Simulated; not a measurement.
# How long does r²SCAN take for Pd3Te?

The system is a crystal of composition Pd3Te. A run at the r²SCAN level (8 atoms, 6×6×8 k mesh) took 22 s, on 1 thread of an Intel Xeon 6975P-C (Granite Rapids). Every run below took under five minutes.

Cell: 8 atoms, space group P6_3/mmc, edges of 5.840, 5.840 and 4.653 Å, angles of 90°, 90° and 120°, 17.18 Å³ per atom. Single points with forces and stress, run with an electronic-structure code. Settings: a 6×6×8 k mesh; no spin polarisation. Hardware for each run: 1 thread of an Intel Xeon 6975P-C (Granite Rapids).

| Method | Basis | Gap (eV) | Pressure (GPa) | Largest force (eV/Å) | Wall time | Notes |
| --- | --- | --- | --- | --- | --- | --- |
| PBE | PAW, 420 eV | none | 0.0 | 0.001 | 79 s | also bands on a path, DOS, Bader charges, populations and fields on a grid |
| r²SCAN | PAW, 500 eV | none | −3.0 | 0.014 | 22 s |  |

No cost ratio is given, since the runs differ in settings.

The r²SCAN run was launched with `dft run input.yaml --threads 1 --pin off --max-ram 2560MiB --backend cpu --events-out ev --progress --plain --runs-dir out`.

Each time is the wall time of a single run on a shared host, where other jobs can slow it. The program was a development build of December 2026, and later builds may differ in speed. The results hold for the settings shown, and need not be converged.
